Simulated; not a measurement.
What PBE and HSE06 cost for CrI2

The system is a crystal of composition CrI2. A run at the HSE06 level (3 atoms, 6×6×4 k mesh) finished in 2.8 min, on 2 threads of an Arm Neoverse V2. Every run below took under five minutes.

Cell: 3 atoms, space group P-3m1, edges of 4.099, 4.099 and 7.476 Å, angles of 90°, 90° and 120°, 36.26 Å³ per atom. Single points with forces, stress and populations, run with an electronic-structure code. Settings: spin-polarised. Hardware for each run: 2 threads of an Arm Neoverse V2.

Method  Basis        k mesh   Gap (eV)  Pressure (GPa)  Largest force (eV/Å)  Net moment (μB)  Wall time  Notes
PBE     PAW, 420 eV  10×10×6  none      0.0             0.003                 4.00             15 s
r²SCAN  PAW, 500 eV  10×10×6  none      0.0             0.092                 4.00             49 s       also fields on a grid
HSE06   PAW, 420 eV  6×6×4    none      −0.1            0.028                 4.00             2.8 min    also fields on a grid

No ratio to PBE is drawn for r²SCAN or HSE06, since the runs differ in settings.

The HSE06 run was launched with:
    dft run input.yaml --threads 2 --pin off --max-ram 2662MiB --backend cpu --events-out ev --progress --plain --runs-dir out

Each time is the wall time of a single run on a shared host, where other jobs can slow it. The times of the program are those of a development build of December 2026. With spin, its times can include a search for a lower state. Results belong to these settings; their convergence is not shown here.
